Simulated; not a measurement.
# C2H8OSi2: results and run times by method

C2H8OSi2 (SMILES CC1O[SiH2][SiH2]1) has 13 atoms, and is taken here as neutral and with spin multiplicity 1. A run at the CCSD(T)/def2-TZVPP level (289 basis functions) took 4.1 min, on 4 threads of an Arm Neoverse V2.

Neighbour distances include: Si–Si 2.32 Å, Si–O 1.67 Å, Si–C 1.94 Å, C–O 1.45 Å. Single points, run with an electronic-structure code. Each one ran with 4 threads of an Arm Neoverse V2.

| Method | Basis | Energy (hartree) | Correlation energy (hartree) | HOMO–LUMO gap (eV) | Dipole (D) | Wall time | Notes |
| --- | --- | --- | --- | --- | --- | --- | --- |
| BLYP-D4 | def2-TZVPP (289 functions) | −735.26979 | – | 5.29 | – | 2.6 s |  |
| revPBE-D4 | def2-TZVPP (289 functions) | −735.17733 | – | 5.30 | – | 2.6 s |  |
| B97M-V | def2-TZVPP (289 functions) | −735.14962 | – | 5.74 | – | 13 s |  |
| r²SCAN-D4 | def2-TZVPP (289 functions) | −735.17889 | – | 5.82 | 1.20 | 6.5 s | also forces |
| HSE06-D4 | def2-TZVPP (289 functions) | −734.88022 | – | 6.49 | – | 4.3 s |  |
| PBE0-D4 | def2-TZVPP (289 functions) | −734.90263 | – | 7.26 | – | 3.9 s |  |
| ωB97X-V | def2-TZVPP (289 functions) | −735.18056 | – | 11.54 | – | 10 s |  |
| B2PLYP | def2-TZVPP (289 functions) | −734.94706 | – | – | – | 7.5 s | 13 frozen orbitals |
| MP2 | def2-QZVPP (551 functions) | −734.11156 | −0.88158 | – | – | 31 s | 13 frozen orbitals |
| RPA@PBE | def2-TZVPP (289 functions) | −734.54899 | −1.41238 | – | – | 7.0 s | 13 frozen orbitals |
| CCSD(T) | def2-TZVPP (289 functions) | −734.11749 | −0.91275 | – | – | 4.1 min | 13 frozen orbitals |

With matching settings and hardware, B2PLYP/def2-TZVPP took about 2.9 times as long as BLYP-D4/def2-TZVPP, RPA@PBE/def2-TZVPP about 2.7 times and CCSD(T)/def2-TZVPP about 94 times. No ratio to BLYP-D4/def2-TZVPP is drawn for r²SCAN-D4/def2-TZVPP or MP2/def2-QZVPP, since the runs differ in settings.

The CCSD(T)/def2-TZVPP run was launched with `dft run in.yaml --threads 4 --pin off --events-out ev --progress --plain --max-ram 10444MiB`.

Each time is the wall time of a single run on a shared host, where other jobs can slow it. The program was a development build of December 2026, and later builds may differ in speed. Unless noted, its times include a search for a lower state from other starts. The results hold for the settings shown, and need not be converged.
